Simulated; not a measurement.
# Al47SbO72: results and run times by method

The system is a supercell of composition Al47SbO72 with a charge of +2 per cell. A run at the HSE06 level (120 atoms, 1×1×1 shifted k mesh) finished in 38 s, on one NVIDIA GB300 GPU and 8 threads of an Arm Neoverse V2.

Cell: 120 atoms, edges of 9.548, 9.548 and 13.014 Å, angles of 90°, 90° and 120°, 8.56 Å³ per atom. Single points with forces, populations and analysis of states, computed with an electronic-structure code. Settings: a 1×1×1 shifted k mesh; no spin polarisation; symmetry off.
- LDA (plane waves to 420 eV with PAW): 8.1 s on one NVIDIA H100 GPU and 4 threads of an AMD EPYC 7R13 (Zen 3); gap 4.09 eV, largest force 0.088 eV/Å
- PBE (plane waves to 420 eV with PAW): 8.2 s on one NVIDIA H100 GPU and 4 threads of an AMD EPYC 7R13 (Zen 3); gap 4.24 eV, largest force 0.127 eV/Å
- r²SCAN (plane waves to 500 eV with PAW): 12 s on one NVIDIA H100 GPU and 4 threads of an AMD EPYC 7R13 (Zen 3); gap 4.87 eV, largest force 0.259 eV/Å
- HSE06 (plane waves to 420 eV with PAW): 38 s on one NVIDIA GB300 GPU and 8 threads of an Arm Neoverse V2; gap 6.05 eV, largest force 0.454 eV/Å
- PBE0 (plane waves to 420 eV with PAW): 52 s on one NVIDIA H100 GPU and 4 threads of an AMD EPYC 7R13 (Zen 3); gap 6.83 eV, largest force 0.461 eV/Å

No ratio to PBE is drawn for r²SCAN, HSE06 or PBE0, because of different hardware or settings or a GPU on a shared host. From PBE to HSE06 the gap goes from 4.24 to 6.05 eV.

The HSE06 run was launched with `dft run in.yaml --threads 8 --pin off --max-ram 118750MiB --runs-dir r --events-out ev --progress --plain --backend cuda --devices 0,`.

Each time is the wall time of a single run on a host shared with other jobs, which makes it rough. Other jobs may have used the GPU too. The times of the program are those of a development build of December 2026. Gaps lie between the cell's highest filled and lowest empty level on the k mesh. The 1×1×1 mesh is coarse, and a denser one would cost more. Results belong to these settings; their convergence is not shown here.
